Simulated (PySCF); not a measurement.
# C5H17FSi4: results and run times by method

C5H17FSi4 (SMILES C[Si]1(C)C[SiH](F)C[SiH]([SiH3])C1) has 27 atoms, and is taken here as neutral and with spin multiplicity 1. An NMR calculation at the B97-2/pcSseg-1 level (283 basis functions) finished in 89 s in PySCF, on 1 thread of an Intel Xeon 6975P-C (Granite Rapids). Every run below took under five minutes.

Neighbour distances include: Si–Si 2.31 Å, Si–F 1.63 Å, Si–C 1.89 to 1.92 Å, Si–H 1.46 to 1.49 Å. NMR calculations, computed with PySCF 2.14.0 (with in-house routines). Settings: pcSseg-1 (283 functions); density fitting. Each one ran with 1 thread of an Intel Xeon 6975P-C (Granite Rapids).
- PW91 (continuum solvent, methanol): 88 s; mean C shielding 179.9 ppm, mean H shielding 30.26 ppm, HOMO–LUMO gap 5.98 eV
- B97-2 (continuum solvent, dimethylsulfoxide): 89 s; mean C shielding 186.2 ppm, mean H shielding 30.54 ppm, HOMO–LUMO gap 7.77 eV

No ratio is drawn from the two times, since the runs differ in settings.

Each time is the wall time of a single run on a shared host, where other jobs can slow it. The results hold for the settings shown, and need not be converged.
